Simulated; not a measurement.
# GeSiH4 at 2 levels of theory: results, times and hardware

GeSiH4 has 6 atoms, and is taken here as neutral and with spin multiplicity 1. A run at the r²SCAN-D4/def2-SVP level (70 basis functions) took 1.1 s, on 2 threads of an Arm Neoverse V1. Every run below took under ten seconds.

Neighbour distances: Ge–H 1.64 to 1.68 Å, Si–H 1.50 to 1.55 Å. No bond of normal length joins GeH2 and SiH2, which come within 2.17 Å. Single points, computed with an electronic-structure code. Each one ran with 2 threads of an Arm Neoverse V1.

| Method | Basis | Energy (hartree) | Wall time | Notes |
| --- | --- | --- | --- | --- |
| r²SCAN-D4 | def2-SVP (70 functions) | −2368.38776 | 1.1 s | no search from other starts |
| HF | STO-3G (31 functions) | −2339.49128 | 0.12 s |  |

No ratio is drawn from the two times, since the runs differ in settings.

The r²SCAN-D4/def2-SVP run was launched with `dft run input.yaml --threads 2 --pin off --max-ram 4350MiB --events-out events.jsonl --progress --plain --runs-dir runs`.

Times are wall-clock times, each measured once on a host shared with other jobs, which makes it rough. The times of the program are those of a development build of December 2026. Unless noted, its times include a search for a lower state from other starts. The results hold for the settings shown, and need not be converged.
